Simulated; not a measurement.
# Timings for C3H10GaN: PBEsol and B3LYP5

C3H10GaN has 15 atoms, and is taken here with a charge of +1 and with spin multiplicity 2. A run at the B3LYP5/aug-cc-pVTZ level (473 basis functions) took 17 s, on 4 threads of an Intel Xeon 6975P-C (Granite Rapids).

Neighbour distances include: Ga–N 1.83 Å, C–N 1.44 Å, C–C 1.51 Å, Ga–H 1.56 Å. Single points with forces, computed with an electronic-structure code. Settings: unrestricted. Each one ran with 4 threads of an Intel Xeon 6975P-C (Granite Rapids).
- PBEsol (def2-TZVPP, 312 functions; density fitting): 4.2 s; energy −2096.97993 hartree
- B3LYP5 (aug-cc-pVTZ, 473 functions): 17 s; energy −2099.54727 hartree

No cost ratio is given, since the runs differ in settings.

The B3LYP5/aug-cc-pVTZ run was launched with `dft run in.yaml --threads 4 --pin off --events-out ev --progress --plain --max-ram 11315MiB`.

Each time is the wall time of a single run on a host shared with other jobs, which makes it rough. The times of the program are those of a development build of December 2026. Unless noted, its times include a search for a lower state from other starts. Results belong to these settings; their convergence is not shown here.
